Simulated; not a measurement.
# Ta3Te6: results and run times by method

Ta3Te6 has 9 atoms, and is taken here with a charge of −1 and with spin multiplicity 3, which need not be its ground state. A run at the PBE0-D4/def2-SVP level (252 basis functions) took 1.7 min, on 4 threads of an Arm Neoverse V1. Every run below took under five minutes.

Neighbour distances: Ta–Ta 2.65 to 3.21 Å, Ta–Te 2.54 to 2.91 Å. Single points, run with an electronic-structure code. Settings: def2-SVP (252 functions); unrestricted; no search from other starts; core potential. Hardware for each run: 4 threads of an Arm Neoverse V1.
- PBE-D4 (started from an earlier run): 36 s; energy −1779.76515 hartree
- r²SCAN-D4 (started from an earlier run): 1.8 min; energy −1780.39268 hartree
- PBE0-D4: 1.7 min; energy −1779.70901 hartree

No ratio to PBE-D4 is drawn for r²SCAN-D4 or PBE0-D4, because of different settings or a start from an earlier run.

The PBE0-D4 run was launched with `dft run in.yaml --threads 4 --pin off --events-out ev --progress --plain --max-ram 6963MiB`.

Times are wall-clock times, each measured once on a shared host, where other jobs can slow it. The program was a development build of December 2026, and later builds may differ in speed. Results belong to these settings; their convergence is not shown here.
